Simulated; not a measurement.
Timings for AlSiH2SF: PBE, CCSD(T) and more

AlSiH2SF has 6 atoms, and is taken here with a charge of +1 and with spin multiplicity 2. A run at the CCSD(T)/def2-TZVPP level (185 basis functions) took 2.6 min, on 2 threads of an Arm Neoverse V2. Every run below took under five minutes.

Neighbour distances include: Si–S 2.22 Å, Al–S 2.15 Å, Al–Si 2.30 Å, Al–F 1.64 Å. Single points, run with an electronic-structure code. Settings: unrestricted. Hardware for each run: 2 threads of an Arm Neoverse V2.

Method     Basis                       Energy (hartree)  Correlation energy (hartree)  Wall time  Notes
PBE-D4     def2-TZVPP (185 functions)  −1030.47407       –                             4.5 s
r²SCAN-D4  def2-TZVPP (185 functions)  −1030.90114       –                             13 s
B3LYP-D4   def2-TZVPP (185 functions)  −1031.08082       –                             8.0 s
PBE0-D4    def2-TZVPP (185 functions)  −1030.55083       –                             7.5 s
ωB97M-V    def2-TZVPP (185 functions)  −1030.92987       –                             47 s
B2PLYP     def2-TZVPP (185 functions)  −1030.60189       –                             10 s       16 frozen orbitals
MP2        def2-QZVPP (327 functions)  −1029.53370       −0.63245                      55 s       16 frozen orbitals
CCSD(T)    def2-TZVPP (185 functions)  −1029.50914       −0.63957                      2.6 min    16 frozen orbitals

No ratio to PBE-D4/def2-TZVPP is drawn for the higher levels, because of different settings or searches for a lower state.

The CCSD(T)/def2-TZVPP run was launched with:
    dft run in.yaml --threads 2 --pin off --events-out ev --progress --plain --max-ram 4352MiB

Each time is the wall time of a single run on a shared host, where other jobs can slow it. The times of the program are those of a development build of December 2026. Unless noted, its times include a search for a lower state from other starts. The results hold for the settings shown, and need not be converged.
